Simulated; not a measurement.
# How long does r²SCAN take for C2H5Mg?

C2H5Mg has 8 atoms, and is taken here with a charge of −1 and with spin multiplicity 1. A run at the r²SCAN-D4/def2-SVPD level (101 basis functions) needed 1.7 s, on 2 threads of an Arm Neoverse V2. Every run below took under ten seconds.

Neighbour distances: Mg–C 2.32 Å, C–C 1.39 Å, C–H 1.09 Å. No bond of normal length joins C2H4Mg and H, which come within 2.39 Å. Single points, run with an electronic-structure code. Each one ran with 2 threads of an Arm Neoverse V2.
- r²SCAN-D4 (def2-SVPD, 101 functions; no search from other starts): 1.7 s; energy −278.99741 hartree
- HF (STO-3G, 24 functions): 0.08 s; energy −274.31515 hartree

No ratio is drawn from the two times, since the runs differ in settings.

The r²SCAN-D4/def2-SVPD run was launched with `dft run input.yaml --threads 2 --pin off --max-ram 4350MiB --events-out events.jsonl --progress --plain --runs-dir runs`.

Times are wall-clock times, each measured once on a host shared with other jobs, which makes it rough. The times of the program are those of a development build of December 2026. Unless noted, its times include a search for a lower state from other starts. The results hold for the settings shown, and need not be converged.
